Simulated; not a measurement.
# C2H6FNSSi at 8 levels of theory: results, times and hardware

C2H6FNSSi (SMILES N=CC(F)([SiH3])S) has 12 atoms, and is taken here as neutral and with spin multiplicity 1. A run at the CCSD(T)/def2-TZVPP level (292 basis functions) needed 10 s, on one NVIDIA H100 GPU and 2 threads of an AMD EPYC 7R13 (Zen 3).

Neighbour distances include: C–S 1.80 Å, Si–C 1.92 Å, C–F 1.39 Å, C–N 1.26 Å. Single points, run with an electronic-structure code. Hardware for each run: one NVIDIA H100 GPU and 2 threads of an AMD EPYC 7R13 (Zen 3).

| Method | Basis | Energy (hartree) | Correlation energy (hartree) | HOMO–LUMO gap (eV) | Dipole (D) | Wall time | Notes |
| --- | --- | --- | --- | --- | --- | --- | --- |
| PBE-D4 | def2-TZVPP (292 functions) | −921.61038 | – | 4.47 | 2.66 | 4.1 s | also forces |
| r²SCAN-D4 | def2-TZVPP (292 functions) | −922.01401 | – | 4.98 | 2.77 | 4.4 s | also forces |
| PBE0-D4 | def2-TZVPP (292 functions) | −921.67641 | – | 6.86 | – | 4.3 s |  |
| ωB97M-V | def2-TZVPP (292 functions) | −922.05985 | – | 11.15 | 2.82 | 8.0 s | also forces |
| ωB97X-V | def2-TZVPP (292 functions) | −922.00518 | – | 11.47 | – | 6.5 s |  |
| B2PLYP | def2-TZVPP (292 functions) | −921.76743 | – | – | – | 5.5 s | 14 frozen orbitals |
| MP2 | def2-QZVPP (548 functions) | −920.85325 | −1.16416 | – | – | 7.0 s | 14 frozen orbitals |
| CCSD(T) | def2-TZVPP (292 functions) | −920.83769 | −1.17908 | – | – | 10 s | 14 frozen orbitals |

No ratio to PBE-D4/def2-TZVPP is drawn for the higher levels, because of different settings or a GPU on a shared host.

The CCSD(T)/def2-TZVPP run was launched with `dft run in.yaml --threads 2 --pin off --events-out ev --progress --plain --max-ram 22528MiB --backend cuda --devices 0, --max-vram 18GiB`.

Each time is the wall time of a single run on a shared host, where other jobs can slow it. Other jobs may have used the GPU too. The program was a development build of December 2026, and later builds may differ in speed. Unless noted, its times include a search for a lower state from other starts. Results belong to these settings; their convergence is not shown here.
